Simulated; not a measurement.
How long does MP2 take for C5H5O?

C5H5O has 11 atoms, and is taken here with a charge of +1 and with spin multiplicity 1. A run at the MP2/def2-QZVPP level (486 basis functions) took 62 s, on 4 threads of an Intel Xeon at 2.5 GHz (Skylake/Cascade Lake).

Neighbour distances: C–O 1.30 to 1.39 Å, C–C 1.34 to 1.42 Å, C–H 1.08 Å. Single points, run with an electronic-structure code. Hardware for each run: 4 threads of an Intel Xeon at 2.5 GHz (Skylake/Cascade Lake).

Method     Basis                       Energy (hartree)  Correlation energy (hartree)  Wall time  Notes
LDA        def2-TZVPP                  −266.22595        –                             2.8 s
PBE-D4     def2-TZVPP                  −268.22836        –                             3.7 s
r²SCAN-D4  def2-TZVPP                  −268.39955        –                             6.4 s
B3LYP-D4   def2-TZVPP                  −268.56475        –                             4.8 s
PBE0-D4    def2-SVP (109 functions)    −267.94274        –                             1.7 s
ωB97M-V    def2-TZVPP                  −268.44481        –                             12 s
B2PLYP     def2-TZVPP                  −268.32755        –                             13 s       6 frozen orbitals
MP2        def2-QZVPP (486 functions)  −267.98683        −1.04914                      62 s       6 frozen orbitals
CCSD(T)    def2-TZVPP                  −267.98639        −1.06017                      3.9 min    6 frozen orbitals

With matching settings and hardware, ωB97M-V/def2-TZVPP took about 3.2 times as long as PBE-D4/def2-TZVPP, B2PLYP/def2-TZVPP about 3.4 times and CCSD(T)/def2-TZVPP about 64 times. No ratio to PBE-D4/def2-TZVPP is drawn for PBE0-D4/def2-SVP or MP2/def2-QZVPP, since the runs differ in settings.

The MP2/def2-QZVPP run was launched with:
    dft run input.yaml --threads 4 --pin off --max-ram 10240MiB --backend cpu --events-out ev --progress --plain --runs-dir out

Each time is the wall time of a single run on a shared host, where other jobs can slow it. The times of the program are those of a development build of December 2026. Unless noted, its times include a search for a lower state from other starts. The results hold for the settings shown, and need not be converged.
